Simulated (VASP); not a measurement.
The cost of calculations on NaAuIn

The system is a crystal of composition NaAuIn. A run at the r²SCAN level (6 atoms, 7×7×7 k mesh) finished in 14 min in VASP, with 1 MPI rank on an AMD EPYC (Zen 5).

Cell: 6 atoms, space group Imm2, edges of 5.944, 4.634 and 5.944 Å, angles of 67.1°, 100.7° and 112.9°, 23.12 Å³ per atom. Single points with forces and stress, computed with VASP 6.6.1.

Method   Basis                          k mesh  Gap (eV)  Pressure (GPa)  Largest force (eV/Å)  Wall time  Hardware                                 Notes
LDA+SOC  PAW (Au, In_d, Na_pv), 500 eV  5×5×5   –         −1.2            1.053                 12 min     1 MPI rank, Intel Xeon (Emerald Rapids)  noncollinear spin; also populations
r²SCAN   PAW (Au, In_d, Na_pv), 550 eV  7×7×7   none      2.4             1.155                 14 min     1 MPI rank, AMD EPYC (Zen 5)             no spin polarisation; also fields on a grid

No cost ratio is given, since the runs differ in hardware and settings. The forces show that the atoms are well away from equilibrium. The time of r²SCAN includes a first step with PBE, which took 3.7 min.

Each step of the r²SCAN run was launched with:
    mpirun -np 1 vasp_std > vasp.out

Each time is the wall time of a single run on a shared host, where other jobs can slow it. Results belong to these settings; their convergence is not shown here.
